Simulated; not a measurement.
# How long does CCSD(T) take for Si2NH3?

Si2NH3 (SMILES N#[Si][SiH3]) has 6 atoms, and is taken here as neutral and with spin multiplicity 1. A run at the CCSD(T)/def2-TZVPP level (157 basis functions) needed 18 s, on 2 threads of an Arm Neoverse V1. Every run below took under a minute.

Neighbour distances: Si–Si 2.34 Å, Si–N 1.56 Å, Si–H 1.48 Å. Single points, run with an electronic-structure code. Settings: def2-TZVPP (157 functions). Each one ran with 2 threads of an Arm Neoverse V1.

| Method | Energy (hartree) | Correlation energy (hartree) | HOMO–LUMO gap (eV) | Wall time | Notes |
| --- | --- | --- | --- | --- | --- |
| PBE-D4 | −635.11336 | – | – | 1.3 s |  |
| r²SCAN-D4 | −635.38144 | – | – | 2.6 s |  |
| B3LYP-D4 | −635.51454 | – | – | 1.8 s |  |
| PBE0-D4 | −635.15107 | – | 5.26 | 1.6 s |  |
| ωB97M-V | −635.39299 | – | – | 5.5 s |  |
| CCSD(T) | −634.47082 | −0.51460 | – | 18 s | 11 frozen orbitals |

On like hardware and at like settings, r²SCAN-D4 took about 2.0 times as long as PBE-D4, ωB97M-V about 4.2 times and CCSD(T) about 14 times.

Neighbour distances at the start: Si–Si 2.28 Å, Si–N 1.56 Å, Si–H 1.48 Å. Geometry optimisations, computed with an electronic-structure code.

| Method | Basis | Energy (hartree) | Dipole (D) | Wall time | Hardware |
| --- | --- | --- | --- | --- | --- |
| r²SCAN | def2-SVP (65 functions) | −635.10968 | 5.52 | 6.1 s | 1 thread, Intel Xeon 6975P-C (Granite Rapids) |
| PBE0-D4 | def2-TZVP (123 functions) | −635.15041 | 6.24 | 9.5 s | 2 threads, Arm Neoverse V1 |

No cost ratio is given, since the runs differ in hardware and settings.

The CCSD(T)/def2-TZVPP run was launched with `dft run in.yaml --threads 2 --pin off --events-out ev --progress --plain --max-ram 4352MiB`.

Times are wall-clock times, each measured once on a host shared with other jobs, which makes it rough. The times of the program are those of a development build of December 2026. Unless noted, its times include a search for a lower state from other starts. Results belong to these settings; their convergence is not shown here.
